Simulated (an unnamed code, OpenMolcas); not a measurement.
# Timings for C2H2BCl: HF, CCSD(T) and more

C2H2BCl (SMILES C#CBCl) has 6 atoms, and is taken here as neutral and with spin multiplicity 1. A run at the CCSD(T)/6-31G* level (64 basis functions) finished in 15 s in OpenMolcas, on 1 thread of an Arm Neoverse V2.

Neighbour distances include: B–Cl 1.70 Å, C–C 1.21 Å, B–C 1.51 Å, C–H 1.05 Å. Single points, run with OpenMolcas 26.06. Each one ran with 1 thread of an Arm Neoverse V2.

| Method | Basis | Energy (hartree) | Correlation energy (hartree) | HOMO–LUMO gap (eV) | Dipole (D) | Wall time | Notes |
| --- | --- | --- | --- | --- | --- | --- | --- |
| HF | def2-SVP (70 functions) | −560.84086 | – | 12.82 | 1.36 | 4.2 s | also forces |
| B3LYP | def2-SVP (70 functions) | −562.23050 | – | 5.87 | 1.11 | 18 s | also forces |
| PBE0 | def2-SVP (70 functions) | −561.92536 | – | 6.30 | 1.18 | 16 s | also forces |
| CCSD(T) | 6-31G* (64 functions) | −561.53501 | −0.49321 | – | – | 15 s | 8 frozen orbitals |

At the same numerical settings on the same kind of machine, PBE0/def2-SVP took about 3.9 times as long as HF/def2-SVP. No ratio to HF/def2-SVP is drawn for CCSD(T)/6-31G*, since the runs differ in settings.

Neighbour distances at the start include: B–Cl 1.76 Å, C–C 1.23 Å, B–C 1.51 Å, C–H 1.08 Å. Geometry optimisations, computed with the unnamed code. Settings: def2-TZVP (142 functions).

| Method | Energy (hartree) | Dipole (D) |
| --- | --- | --- |
| HF | −561.11446 | 1.62 |
| PBE0-D4 | −562.19969 | 1.49 |

The CCSD(T)/6-31G* run was launched with `pymolcas run.input > run.log`.

Times are wall-clock times, each measured once on a host shared with other jobs, which makes it rough. Results belong to these settings; their convergence is not shown here.
